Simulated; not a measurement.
# The cost of calculations on Ca11TaO12

The system is a supercell of composition Ca11TaO12 with a charge of +2 per cell. A run at the HSE06 level (24 atoms, 1×1×1 shifted k mesh) finished in 24 s, on one NVIDIA H100 GPU and 4 threads of an AMD EPYC 7R13 (Zen 3). Every run below took under a minute.

Cell: 24 atoms, edges of 6.742, 6.742 and 10.114 Å, angles of 60°, 13.55 Å³ per atom. Single points with forces, populations and analysis of states, run with an electronic-structure code. Settings: a 1×1×1 shifted k mesh; spin-polarised; symmetry off.
- r²SCAN (plane waves to 500 eV with PAW): 25 s on 4 threads of an AMD EPYC 7R13 (Zen 3); gap 0.65 eV, largest force 0.329 eV/Å, net moment 1.00 μB
- HSE06 (plane waves to 420 eV with PAW): 24 s on one NVIDIA H100 GPU and 4 threads of an AMD EPYC 7R13 (Zen 3); gap 1.40 eV, largest force 0.420 eV/Å, net moment 1.00 μB

No ratio is drawn from the two times, since the runs differ in hardware and settings. At one k point in this cell, the results of HSE06 may be off.

The HSE06 run was launched with `dft run in.yaml --threads 4 --pin off --max-ram 61750MiB --runs-dir r --events-out ev --progress --plain --backend cuda --devices 0, --max-vram 37GiB`.

Times are wall-clock times, each measured once on a host shared with other jobs, which makes it rough. Other jobs may have used the GPU too. The program was a development build of December 2026, and later builds may differ in speed. With spin, its times can include a search for a lower state. Gaps lie between the cell's highest filled and lowest empty level on the k mesh. The 1×1×1 mesh is coarse, and a denser one would cost more. Results belong to these settings; their convergence is not shown here.
